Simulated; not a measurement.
# The cost of calculations on C5H6GeO2

C5H6GeO2 (SMILES [CH3][GeH]1[C](=O)C=C[C]1=O) has 14 atoms, and is taken here as neutral and with spin multiplicity 1. A run at the CCSD(T)/def2-SVP level (160 basis functions) took 1.9 min, on 2 threads of an Intel Xeon at 2.7 GHz. Every run below took under five minutes.

Neighbour distances include: Ge–C 1.96 to 2.03 Å, C–O 1.22 Å, C–C 1.36 to 1.50 Å, Ge–H 1.55 Å. Single points, computed with an electronic-structure code. Hardware for each run: 2 threads of an Intel Xeon at 2.7 GHz.
- MP2 (def2-TZVPP, 349 functions; 16 frozen orbitals): 24 s; energy −2419.51476 hartree, correlation energy −1.49865 hartree
- CCSD(T) (def2-SVP, 160 functions; 16 frozen orbitals): 1.9 min; energy −2418.67696 hartree, correlation energy −1.32570 hartree

No ratio is drawn from the two times, since the runs differ in settings.

Another geometry was used too. Neighbour distances include: Ge–C 1.98 to 2.02 Å, C–O 1.21 Å, C–C 1.34 to 1.48 Å, Ge–H 1.51 Å. Single point, computed with an electronic-structure code. Settings: def2-SVP (160 functions); no search from other starts. r²SCAN-D4 took 4.2 s on 2 threads of an Intel Xeon at 2.7 GHz. Result: energy −2420.84294 hartree.

The CCSD(T)/def2-SVP run was launched with `dft run input.yaml --threads 2 --pin off --max-ram 5220MiB --events-out events.jsonl --progress --plain --runs-dir runs`.

Each time is the wall time of a single run on a shared host, where other jobs can slow it. The program was a development build of December 2026, and later builds may differ in speed. Unless noted, its times include a search for a lower state from other starts. Results belong to these settings; their convergence is not shown here.
